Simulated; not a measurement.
# Timings for CH4OSi2: PBE, CCSD(T) and more

CH4OSi2 has 8 atoms, and is taken here as neutral and with spin multiplicity 1. A run at the CCSD(T)/def2-TZVPP level (202 basis functions) needed 46 s, on 2 threads of an Arm Neoverse V2. Every run below took under a minute.

Neighbour distances include: Si–Si 2.31 Å, Si–O 1.73 Å, Si–C 1.81 to 2.30 Å, C–O 1.35 Å. Single points, computed with an electronic-structure code. Settings: def2-TZVPP (202 functions). Each one ran with 2 threads of an Arm Neoverse V2.
- PBE-D4: 1.9 s; energy −694.31121 hartree
- r²SCAN-D4: 4.0 s; energy −694.61830 hartree
- B3LYP-D4: 2.4 s; energy −694.78151 hartree
- PBE0-D4: 2.6 s; energy −694.36083 hartree, HOMO–LUMO gap 4.17 eV
- ωB97M-V: 8.5 s; energy −694.64146 hartree
- CCSD(T) (12 frozen orbitals): 46 s; energy −693.61684 hartree, correlation energy −0.70074 hartree

With matching settings and hardware, r²SCAN-D4 took about 2.1 times as long as PBE-D4, ωB97M-V about 4.5 times and CCSD(T) about 24 times.

The CCSD(T) run was launched with `dft run in.yaml --threads 2 --pin off --events-out ev --progress --plain --max-ram 4352MiB`.

Each time is the wall time of a single run on a host shared with other jobs, which makes it rough. The times of the program are those of a development build of December 2026. Unless noted, its times include a search for a lower state from other starts. The results hold for the settings shown, and need not be converged.
